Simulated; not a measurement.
# In26P27: results and run times by method

The system is a supercell of composition In26P27 with a charge of −2 per cell. A run at the HSE06 level (53 atoms, 1×1×1 shifted k mesh) finished in 73 s, on one NVIDIA H100 GPU and 4 threads of an AMD EPYC 7R13 (Zen 3). Every run below took under five minutes.

Cell: 53 atoms, edges of 12.533 Å, angles of 60°, 26.27 Å³ per atom. Single points with forces, run with an electronic-structure code. Settings: spin-polarised; total moment held. Each one ran with one NVIDIA H100 GPU and 4 threads of an AMD EPYC 7R13 (Zen 3).
- PBE (plane waves to 420 eV with PAW (an earlier set); 2×2×2 shifted mesh): 8.6 s; no gap, largest force 0.221 eV/Å, net moment 1.00 μB
- r²SCAN (plane waves to 500 eV with PAW (an earlier set); 1×1×1 shifted mesh): 9.0 s; gap 0.11 eV, largest force 0.317 eV/Å, net moment 1.00 μB
- HSE06 (plane waves to 420 eV with PAW (an earlier set); 1×1×1 shifted mesh): 73 s; largest force 0.395 eV/Å

No ratio to PBE is drawn for r²SCAN or HSE06, since the runs differ in settings. At one k point in this cell, the results of HSE06 may be off.

Times are wall-clock times, each measured once on a host shared with other jobs, which makes it rough. Other jobs may have used the GPU too. The times of the program are those of a development build of December 2026. With spin, its times can include a search for a lower state. Gaps lie between the cell's highest filled and lowest empty level on the k mesh. The results hold for the settings shown, and need not be converged.
